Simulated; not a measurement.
# What r²SCAN and CCSD(T) cost for GeNHOF

GeNHOF has 5 atoms, and is taken here with a charge of +1 and with spin multiplicity 1. A run at the CCSD(T)/def2-TZVPP level (155 basis functions) needed 2.7 min, on 1 thread of an AMD EPYC (Zen 3). Every run below took under five minutes.

Neighbour distances: Ge–F 1.73 Å, Ge–O 2.30 Å, N–O 1.22 Å, N–H 1.07 Å. Single points, run with an electronic-structure code. Hardware for each run: 1 thread of an AMD EPYC (Zen 3).
- PBE0 (def2-TZVPD, 180 functions; also forces): 18 s; energy −2306.67792 hartree, HOMO–LUMO gap 4.52 eV
- CCSD(T) (def2-TZVPP, 155 functions; 12 frozen orbitals): 2.7 min; energy −2305.40184 hartree, correlation energy −0.92981 hartree

No ratio is drawn from the two times, since the runs differ in settings.

Another geometry was used too. Neighbour distances: Ge–F 1.73 Å, Ge–O 2.22 Å, N–O 1.20 Å, N–H 1.06 Å. Single point, run with an electronic-structure code. Settings: def2-SVP (79 functions); no search from other starts. r²SCAN-D4 took 4.2 s on 1 thread of an AMD EPYC (Zen 3). Result: energy −2306.51016 hartree, HOMO–LUMO gap 1.73 eV.

The CCSD(T)/def2-TZVPP run was launched with `dft run input.yaml --threads 1 --pin off --max-ram 2610MiB --events-out events.jsonl --progress --plain --runs-dir runs`.

Each time is the wall time of a single run on a shared host, where other jobs can slow it. The times of the program are those of a development build of December 2026. Unless noted, its times include a search for a lower state from other starts. Results belong to these settings; their convergence is not shown here.
